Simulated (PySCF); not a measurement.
# Timings for Si8H19O4: KT3 and PBE0

Si8H19O4 has 31 atoms, and is taken here with a charge of +1 and with spin multiplicity 1. An NMR calculation at the PBE0/pcSseg-1 level (355 basis functions) took 2.5 min in PySCF, on 1 thread of an Intel Xeon 6975P-C (Granite Rapids). Every run below took under five minutes.

Neighbour distances: Si–Si 2.30 Å, Si–O 1.59 to 1.65 Å, Si–H 1.46 to 1.77 Å. NMR calculations, computed with PySCF 2.14.0 (with in-house routines). Settings: density fitting. Each one ran with 1 thread of an Intel Xeon 6975P-C (Granite Rapids).
- KT3 (pcSseg-0, 178 functions): 1.9 min; mean H shielding 28.16 ppm, HOMO–LUMO gap 3.83 eV
- PBE0 (pcSseg-1, 355 functions; also field gradients): 2.5 min; mean H shielding 26.57 ppm, HOMO–LUMO gap 5.90 eV

No ratio is drawn from the two times, since the runs differ in settings.

Times are wall-clock times, each measured once on a host shared with other jobs, which makes it rough. Results belong to these settings; their convergence is not shown here.
